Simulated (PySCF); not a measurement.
# The cost of calculations on C4H3S

C4H3S (SMILES [c-]1cccs1) has 8 atoms, and is taken here with a charge of −1 and with spin multiplicity 1. A run at the PBE0-D3(BJ)/ma-def2-TZVP level (199 basis functions) finished in 7.6 s in PySCF, on 1 thread of an Arm Neoverse V2.

Neighbour distances: C–S 1.74 Å, C–C 1.38 to 1.44 Å, C–H 1.09 to 1.10 Å. Single points, run with PySCF 2.14.0 (with in-house routines). Settings: ma-def2-TZVP (199 functions); density fitting. Each run used 1 thread of an Arm Neoverse V2.
- HF: 2.6 s; energy −550.74382 hartree, HOMO–LUMO gap 7.33 eV
- PBE0-D3(BJ): 7.6 s; energy −552.13562 hartree, HOMO–LUMO gap 3.98 eV

No cost ratio is given, because of a very short run.

Times are wall-clock times, each measured once on a host shared with other jobs, which makes it rough. Results belong to these settings; their convergence is not shown here.
